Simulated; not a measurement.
# How long does RPA@PBE take for FeGe?

FeGe has 2 atoms, and is taken here with a charge of +1 and with spin multiplicity 2. A run at the RPA@PBE/def2-TZVPP level (112 basis functions) finished in 23 s, on one NVIDIA H100 GPU and 2 threads of an AMD EPYC 7R13 (Zen 3).

Neighbour distances: Fe–Ge 2.32 Å. Single points, run with an electronic-structure code. Settings: def2-TZVPP (112 functions); unrestricted.

| Method | Energy (hartree) | Correlation energy (hartree) | Wall time | Hardware | Notes |
| --- | --- | --- | --- | --- | --- |
| PBE | −3339.84889 | – | 17 s | 1 × NVIDIA H100 + 2 threads, AMD EPYC 7R13 (Zen 3) |  |
| r²SCAN | −3340.35376 | – | 24 s | 1 × NVIDIA H100 + 2 threads, AMD EPYC 7R13 (Zen 3) | also forces |
| HF | −3337.50664 | – | 73 s | 1 thread, AMD EPYC 7R13 (Zen 3) |  |
| B3LYP | −3340.46039 | – | 25 s | 1 × NVIDIA H100 + 2 threads, AMD EPYC 7R13 (Zen 3) |  |
| HSE06 | −3339.88864 | – | 23 s | 1 × NVIDIA H100 + 2 threads, AMD EPYC 7R13 (Zen 3) |  |
| PBE0 | −3339.89320 | – | 23 s | 1 × NVIDIA H100 + 2 threads, AMD EPYC 7R13 (Zen 3) | also forces |
| B2PLYP | −3339.68735 | – | 62 s | 1 × NVIDIA H100 + 2 threads, AMD EPYC 7R13 (Zen 3) | 23 frozen orbitals |
| RPA@PBE | −3337.92372 | −0.62479 | 23 s | 1 × NVIDIA H100 + 2 threads, AMD EPYC 7R13 (Zen 3) | 23 frozen orbitals |

No ratio to PBE is drawn for the higher levels, because of different settings or searches for a lower state. ⟨S²⟩ of the unrestricted determinant reaches 3.66, against 0.75 for a pure spin state. A busy host probably lengthened the run of RPA@PBE.

The RPA@PBE run was launched with `dft run in.yaml --threads 2 --pin off --events-out ev --progress --plain --max-ram 24576MiB --backend cuda --devices 0, --max-vram 18GiB`.

Each time is the wall time of a single run on a shared host, where other jobs can slow it. Other jobs may have used the GPU too. The times of the program are those of a development build of December 2026. Unless noted, its times include a search for a lower state from other starts. Results belong to these settings; their convergence is not shown here.
